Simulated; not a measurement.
# The cost of calculations on B2N2H6F2

B2N2H6F2 (SMILES [NH3+][BH2-][NH+]=[B-](F)F) has 12 atoms, and is taken here as neutral and with spin multiplicity 1. A run at the CCSD(T)/def2-SVP level (114 basis functions) took 32 s, on 2 threads of an Arm Neoverse N1.

Neighbour distances: B–F 1.33 to 1.36 Å, B–N 1.38 to 1.64 Å, N–H 1.01 to 1.02 Å, B–H 1.22 to 1.23 Å. Single points, computed with an electronic-structure code. Each one ran with 2 threads of an Arm Neoverse N1.
- MP2 (def2-TZVPP, 270 functions; 6 frozen orbitals): 12 s; energy −362.16085 hartree, correlation energy −1.14828 hartree
- CCSD(T) (def2-SVP, 114 functions; 6 frozen orbitals): 32 s; energy −361.53886 hartree, correlation energy −0.96116 hartree

No ratio is drawn from the two times, since the runs differ in settings.

Another geometry was used too. Neighbour distances: B–F 1.34 to 1.36 Å, B–N 1.36 to 1.63 Å, N–H 1.01 to 1.02 Å, B–H 1.19 Å. Single point, run with an electronic-structure code. Settings: def2-SVP (114 functions); no search from other starts. r²SCAN-D4 took 3.6 s on 2 threads of an Arm Neoverse N1. Result: energy −362.25665 hartree, HOMO–LUMO gap 6.29 eV.

The CCSD(T)/def2-SVP run was launched with `dft run input.yaml --threads 2 --pin off --max-ram 5220MiB --events-out events.jsonl --progress --plain --runs-dir runs`.

Times are wall-clock times, each measured once on a host shared with other jobs, which makes it rough. The program was a development build of December 2026, and later builds may differ in speed. Unless noted, its times include a search for a lower state from other starts. Results belong to these settings; their convergence is not shown here.
